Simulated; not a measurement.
# K4Se at 9 levels of theory: results, times and hardware

K4Se has 5 atoms, and is taken here as neutral and with spin multiplicity 1. A run at the CCSD(T)/def2-TZVPP level (180 basis functions) needed 84 s, on 4 threads of an Arm Neoverse V2, building on an earlier run.

Neighbour distances: K–Se 2.91 to 3.03 Å, K–K 4.11 to 4.55 Å. Single points, run with an electronic-structure code. Settings: no search from other starts. Each run used 4 threads of an Arm Neoverse V2.

| Method | Basis | Energy (hartree) | Correlation energy (hartree) | HOMO–LUMO gap (eV) | Dipole (D) | Wall time | Notes |
| --- | --- | --- | --- | --- | --- | --- | --- |
| PBE-D4 | def2-TZVP (180 functions) | −4800.12913 | – | 0.57 | 6.92 | 3.5 s | started from an earlier run; also forces |
| revPBE-D4 | def2-TZVP (180 functions) | −4800.75357 | – | 0.54 | – | 3.5 s | started from an earlier run |
| r²SCAN-D4 | def2-TZVP (180 functions) | −4801.19696 | – | 0.91 | – | 6.5 s | started from an earlier run |
| HF | STO-3G (70 functions) | −4745.98044 | – | 4.35 | – | 0.30 s |  |
| B3LYP-D4 | def2-TZVP (180 functions) | −4801.45572 | – | 1.02 | – | 4.4 s | started from an earlier run |
| PBE0-D4 | def2-TZVP (180 functions) | −4800.39559 | – | 1.29 | – | 4.9 s | started from an earlier run |
| r²SCAN0-D4 | def2-TZVP (180 functions) | −4801.19766 | – | 1.55 | – | 9.0 s | started from an earlier run |
| MP2 | def2-TZVP (180 functions) | −4797.51616 | −0.94510 | – | – | 2.7 s | 29 frozen orbitals; started from an earlier run |
| CCSD(T) | def2-TZVPP (180 functions) | −4797.58849 | −1.01743 | – | – | 84 s | 29 frozen orbitals; started from an earlier run |

No ratio to PBE-D4/def2-TZVP is drawn for the higher levels, since the runs differ in settings.

The CCSD(T)/def2-TZVPP run was launched with `dft run in.yaml --threads 4 --pin off --events-out ev --progress --plain --max-ram 4787MiB`.

Times are wall-clock times, each measured once on a shared host, where other jobs can slow it. The program was a development build of December 2026, and later builds may differ in speed. The results hold for the settings shown, and need not be converged.
